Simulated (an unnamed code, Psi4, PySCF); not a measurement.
# How long does CCSD(T) take for AgF?

AgF (SMILES [F][Ag]) has 2 atoms, and is taken here as neutral and with spin multiplicity 1. A run at the CCSD(T)/def2-TZVPPD level (96 basis functions) took 67 s in the unnamed code, on 1 thread of an Arm Neoverse V1.

Neighbour distances: Ag–F 1.99 Å. Single points, run with the unnamed code. Hardware for each run: 1 thread of an Arm Neoverse V1.

| Method | Basis | Energy (hartree) | Correlation energy (hartree) | HOMO–LUMO gap (eV) | Wall time | Notes |
| --- | --- | --- | --- | --- | --- | --- |
| BLYP | def2-TZVP (71 functions) | −246.83047 | – | 2.25 | 3.3 s | core potential |
| PBE | def2-TZVP (71 functions) | −246.78251 | – | 2.33 | 3.3 s | core potential |
| r²SCAN | def2-TZVP (71 functions) | −246.86800 | – | 2.85 | 6.3 s | core potential |
| HF | def2-TZVP (71 functions) | −245.58816 | – | 11.21 | 1.3 s | core potential |
| B3LYP | def2-TZVP (71 functions) | −246.91700 | – | 4.16 | 3.3 s | core potential |
| HSE06 | def2-TZVP (71 functions) | −246.75410 | – | 3.94 | 3.9 s | core potential |
| ωB97M-V | def2-TZVP (71 functions) | −246.77252 | – | 8.80 | 38 s | core potential |
| PBE-QIDH | def2-TZVP (71 functions) | −246.62227 | – | – | 4.8 s | 1 frozen orbital; core potential |
| MP2 | def2-TZVP (71 functions) | −246.31475 | −0.72659 | – | 1.5 s | 1 frozen orbital; core potential |
| RPA@PBE | def2-TZVP (71 functions) | −246.54324 | −1.00005 | – | 6.0 s | 1 frozen orbital; core potential |
| MRCISD+Q(8,5) | 3-21G (48 functions) | −5272.95032 | – | – | 4.5 s |  |
| CCSD(T) | def2-TZVP (71 functions) | −246.30377 | −0.71561 | – | 8.1 s | 1 frozen orbital; core potential |
| CCSD(T) | def2-TZVPPD (96 functions) | −246.50986 | −0.91688 | – | 67 s | 1 frozen orbital; core potential; also forces |
| CCSDT | STO-3G (32 functions) | −5244.63639 | −0.13130 | – | 2.8 s | 15 frozen orbitals |
| CCSDT(Q) | STO-3G (32 functions) | −5244.64089 | −0.13580 | – | 2.7 s | 15 frozen orbitals |
| CCSDTQ | STO-3G (32 functions) | −5244.63846 | −0.13337 | – | 97 s | 15 frozen orbitals |
| full CI | STO-3G (32 functions) | −5244.63828 | – | – | 29 s | 15 frozen orbitals |

With matching settings and hardware, PBE-QIDH/def2-TZVP took about 1.5 times as long as PBE/def2-TZVP, MP2/def2-TZVP about 0.44 times and RPA@PBE/def2-TZVP about 1.8 times. A ratio under one can come from fewer iterations or a quieter host. No ratio to PBE/def2-TZVP is drawn for some of the others, since the runs differ in settings. MP2/def2-TZVP gives 102 % of the correlation energy of CCSD(T)/def2-TZVP.

Neighbour distances at the start: Ag–F 1.96 Å. Geometry optimisations, computed with the unnamed code. Settings: def2-TZVPP (87 functions); core potential. Each run used 8 threads of an Intel Xeon Platinum 8259CL (Cascade Lake).

| Method | Energy (hartree) | Correlation energy (hartree) | Dipole (D) | Wall time | Notes |
| --- | --- | --- | --- | --- | --- |
| PBE | −246.78427 | – | 5.04 | 1.8 s |  |
| r²SCAN | −246.86989 | – | 5.35 | 2.4 s |  |
| B3LYP | −246.91886 | – | 5.58 | 2.2 s |  |
| MP2 | −246.50768 | −0.91779 | – | 2.4 s | 1 frozen orbital |
| CCSD(T) | −246.50169 | −0.91133 | – | 31 s | 1 frozen orbital; no search from other starts |

No ratio to PBE is drawn for the higher levels, because of different settings or possibly different numbers of steps.

Neighbour distances: Ag–F 1.99 Å. Single points, computed with Psi4 1.11. Settings: def2-TZVP (71 functions); core potential.

| Method | Energy (hartree) | Correlation energy (hartree) | HOMO–LUMO gap (eV) | Dipole (D) | Notes |
| --- | --- | --- | --- | --- | --- |
| PBE | −246.78251 | – | 2.33 | 5.11 | also forces |
| r²SCAN | −246.86787 | – | 2.85 | 5.50 | also forces |
| HF | −245.58816 | – | 11.21 | 7.11 |  |
| HSE06 | −246.76644 | – | 3.94 | 5.82 | also forces |
| DSD-PBEP86 | −246.49544 | – | – | – | 1 frozen orbital; density fitting for correlation |
| MP2 | −246.31475 | −0.72659 | – | – | 1 frozen orbital |
| MP3 | −246.27328 | −0.68513 | – | – | 1 frozen orbital |
| CCSD | −246.28754 | −0.69938 | – | – | 1 frozen orbital |

MP2 gives 104 % of the correlation energy of CCSD.

The geometry is the same as just above. Single points, run with PySCF 2.14.0. Settings: def2-TZVP (71 functions); core potential. Each run used 1 thread of an Arm Neoverse V2.

| Method | Energy (hartree) | Correlation energy (hartree) | HOMO–LUMO gap (eV) | Dipole (D) | Notes |
| --- | --- | --- | --- | --- | --- |
| PBE | −246.78251 | – | 2.33 | 5.11 |  |
| r²SCAN | −246.86799 | – | 2.85 | 5.50 |  |
| B3LYP | −246.91700 | – | 4.16 | 5.65 |  |
| B2PLYP | −246.66687 | – | – | – | 1 frozen orbital |
| CCSD(T) | −246.30377 | −0.71561 | – | – | 1 frozen orbital |

The CCSD(T)/def2-TZVPPD run was launched with `dft run run.yaml --threads 1 --pin off --max-ram 3480MiB --events-out events.jsonl --progress --plain --runs-dir runs`.

Each time is the wall time of a single run on a shared host, where other jobs can slow it. The unnamed code was a development build of December 2026, and later builds may differ in speed. Unless noted, its times include a search for a lower state from other starts. Results belong to these settings; their convergence is not shown here.
